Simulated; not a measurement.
# WNH7F2 at 2 levels of theory: results, times and hardware

WNH7F2 has 11 atoms, and is taken here as neutral and with spin multiplicity 1. A geometry optimisation at the B3LYP/def2-SVP level (109 basis functions) needed 29 s, on 2 threads of an Intel Xeon at 2.6 GHz (Ice Lake).

Neighbour distances at the start include: W–F 1.89 Å, W–N 2.03 Å, W–H 1.67 to 1.70 Å, F–H 0.93 Å. No bond of normal length joins WNH6F and HF, which come within 2.25 Å. Geometry optimisation, computed with an electronic-structure code. Settings: def2-SVP (109 functions); core potential. B3LYP took 29 s on 2 threads of an Intel Xeon at 2.6 GHz (Ice Lake). Result: energy −325.57185 hartree, dipole 4.21 D.

Neighbour distances at the start include: W–F 1.89 Å, W–N 2.03 Å, W–H 1.68 to 1.70 Å, F–H 0.93 Å. No bond of normal length joins WNH6F and HF, which come within 2.25 Å. Geometry optimisation, computed with an electronic-structure code. Settings: def2-SVP (109 functions); core potential. PBE-D4 took 20 s on 2 threads of an Arm Neoverse V2. Result: energy −325.33502 hartree, dipole 4.14 D.

The B3LYP run was launched with `dft run input.yaml --threads 2 --pin off --max-ram 3072MiB --backend cpu --events-out ev --progress --plain --runs-dir out`.

Each time is the wall time of a single run on a shared host, where other jobs can slow it. The times of the program are those of a development build of December 2026. Unless noted, its times include a search for a lower state from other starts. Results belong to these settings; their convergence is not shown here.
